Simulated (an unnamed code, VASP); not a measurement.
# The cost of calculations on Cs2SiSb2

The system is a crystal of composition Cs2SiSb2. A relaxation of cell and atoms at the r²SCAN+rVV10 level (5 atoms, 8×8×8 k mesh) finished in 67 s in the unnamed code, on 2 threads of an Intel Xeon 6975P-C (Granite Rapids).

Starting cell: 5 atoms, space group I4/mmm, edges of 11.848 Å, angles of 159.8°, 159.8° and 28.7°, 39.60 Å³ per atom. Relaxation of cell and atoms, computed with the unnamed code. Settings: plane waves to 500 eV with PAW; an 8×8×8 k mesh; no spin polarisation. r²SCAN+rVV10 took 67 s on 2 threads of an Intel Xeon 6975P-C (Granite Rapids). Result: relaxed volume 40.60 Å³/atom, no gap.

Another cell: 10 atoms, space group C2/m, edges of 8.209, 15.452 and 8.208 Å, angles of 140.2°, 139° and 59.5°, 43.07 Å³ per atom. Single point with forces, stress and fields on a grid, computed with VASP 6.6.1. Settings: plane waves to 500 eV with PAW (Cs_sv, Sb, Si); a 4×4×4 k mesh; no spin polarisation; PBEsol. Result: gap 0.16 eV, pressure 0.2 GPa, largest force 0.113 eV/Å.

The r²SCAN+rVV10 run was launched with `dft run input.yaml --threads 2 --pin off --max-ram 2211MiB --backend cpu --events-out ev --progress --plain --runs-dir out`.

Each time is the wall time of a single run on a host shared with other jobs, which makes it rough. The unnamed code was a development build of December 2026, and later builds may differ in speed. Gaps are read on the k mesh, which can miss the band edges. Results belong to these settings; their convergence is not shown here.
